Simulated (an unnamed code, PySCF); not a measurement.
# Timings for GaH2Br: PBE, CCSD(T) and more

GaH2Br has 4 atoms, and is taken here as neutral and with spin multiplicity 1. A run at the CCSD(T)/def2-TZVPP level (124 basis functions) needed 6.5 s in the unnamed code, on 2 threads of an Arm Neoverse V1.

Neighbour distances: Ga–Br 2.29 Å, Ga–H 1.56 Å. Single points, run with the unnamed code. Each one ran with 2 threads of an Arm Neoverse V1.

| Method | Basis | Energy (hartree) | Correlation energy (hartree) | HOMO–LUMO gap (eV) | Wall time | Notes |
| --- | --- | --- | --- | --- | --- | --- |
| BLYP-D4 | def2-TZVPP (124 functions) | −4500.34623 | – | – | 1.3 s |  |
| PBE-D4 | def2-TZVPP (124 functions) | −4499.56777 | – | – | 1.1 s |  |
| B97M-V | def2-TZVPP (124 functions) | −4499.42245 | – | – | 4.9 s |  |
| r²SCAN-D4 | def2-TZVPP (124 functions) | −4500.22496 | – | – | 2.7 s |  |
| B3LYP-D4 | def2-TZVPP (124 functions) | −4500.33775 | – | – | 1.7 s |  |
| PBE0-D4 | def2-TZVPP (124 functions) | −4499.69983 | – | 6.15 | 1.6 s |  |
| ωB97M-V | def2-TZVPP (124 functions) | −4499.99560 | – | – | 5.5 s |  |
| PBE-QIDH | def2-TZVPP (124 functions) | −4499.05277 | – | – | 2.8 s | 18 frozen orbitals |
| MP2 | def2-QZVPP (238 functions) | −4498.03740 | −1.06909 | – | 8.0 s | 18 frozen orbitals |
| RPA@PBE | def2-TZVPP (124 functions) | −4497.61350 | −0.78143 | – | 2.2 s | 18 frozen orbitals |
| CCSD(T) | def2-TZVPP (124 functions) | −4497.41069 | −0.53241 | – | 6.5 s | 18 frozen orbitals |

At the same numerical settings on the same kind of machine, PBE-QIDH/def2-TZVPP took about 2.5 times as long as PBE-D4/def2-TZVPP, RPA@PBE/def2-TZVPP about 2.0 times and CCSD(T)/def2-TZVPP about 5.9 times. No ratio to PBE-D4/def2-TZVPP is drawn for MP2/def2-QZVPP, since the runs differ in settings.

Neighbour distances: Ga–Br 2.29 Å, Ga–H 1.56 Å. Single points, run with PySCF 2.14.0.

| Method | Basis | Energy (hartree) | Correlation energy (hartree) | HOMO–LUMO gap (eV) | Dipole (D) | Notes |
| --- | --- | --- | --- | --- | --- | --- |
| BLYP | aug-cc-pVDZ (90 functions) | −4500.27744 | – | 4.01 | 1.70 | also forces |
| HF | def2-SVP (74 functions) | −4496.31275 | – | 11.83 | 2.08 | also forces |
| PBE0 | def2-SVP (74 functions) | −4499.13670 | – | 6.11 | 1.76 | also forces |
| MP2 | 6-31G* (68 functions) | −4496.76109 | −0.48690 | – | – | 18 frozen orbitals |
| CCSD | def2-SVPD (95 functions) | −4496.77658 | −0.45955 | – | – | 18 frozen orbitals |

The CCSD(T)/def2-TZVPP run was launched with `dft run in.yaml --threads 2 --pin off --events-out ev --progress --plain --max-ram 4352MiB`.

Times are wall-clock times, each measured once on a shared host, where other jobs can slow it. The times of the unnamed code are those of a development build of December 2026. Unless noted, its times include a search for a lower state from other starts. Results belong to these settings; their convergence is not shown here.
